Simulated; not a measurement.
# CH6NNbO3: results and run times by method

CH6NNbO3 has 12 atoms, and is taken here with a charge of −1 and with spin multiplicity 2. A run at the PBE0-D4/def2-TZVPD level (288 basis functions) finished in 19 s, on 4 threads of an Arm Neoverse V1.

Neighbour distances include: Nb–O 1.91 to 1.93 Å, Nb–N 1.76 Å, C–N 1.42 Å, O–H 0.96 to 0.97 Å. Single points, run with an electronic-structure code. Settings: def2-TZVPD (288 functions); unrestricted; no search from other starts; core potential. Hardware for each run: 4 threads of an Arm Neoverse V1.
- BLYP-D4 (started from an earlier run): 9.5 s; energy −379.38786 hartree
- PBE-D4 (started from an earlier run): 10 s; energy −379.13591 hartree
- PBE0-D4: 19 s; energy −379.07758 hartree

No ratio to PBE-D4 is drawn for PBE0-D4, since the runs differ in settings. The highest filled level lies above zero in at least one run, where the extra charge is then held only by the finite basis.

The PBE0-D4 run was launched with `dft run in.yaml --threads 4 --pin off --events-out ev --progress --plain --max-ram 4787MiB`.

Each time is the wall time of a single run on a host shared with other jobs, which makes it rough. The times of the program are those of a development build of December 2026. The results hold for the settings shown, and need not be converged.
